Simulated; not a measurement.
CHAlFSi: results and run times by method

CHAlFSi (SMILES F[Si]#[C][AlH+]) has 5 atoms, and is taken here with a charge of +1 and with spin multiplicity 1. A run at the r²SCAN-D4/def2-SVP level (69 basis functions) needed 4.2 s, on 1 thread of an AMD EPYC (Zen 3).

Neighbour distances: Si–F 1.56 Å, Si–C 1.74 Å, Al–C 1.91 Å, Al–H 1.56 Å. Single points, run with an electronic-structure code. Each one ran with 1 thread of an AMD EPYC (Zen 3).

Method     Basis                    Energy (hartree)  HOMO–LUMO gap (eV)  Wall time  Notes
r²SCAN-D4  def2-SVP (69 functions)  −669.69714        2.54                4.2 s      no search from other starts
HF         STO-3G (29 functions)    −660.27333        –                   0.61 s

No cost ratio is given, since the runs differ in settings.

The r²SCAN-D4/def2-SVP run was launched with:
    dft run input.yaml --threads 1 --pin off --max-ram 2610MiB --events-out events.jsonl --progress --plain --runs-dir runs

Each time is the wall time of a single run on a host shared with other jobs, which makes it rough. The times of the program are those of a development build of December 2026. Unless noted, its times include a search for a lower state from other starts. Results belong to these settings; their convergence is not shown here.
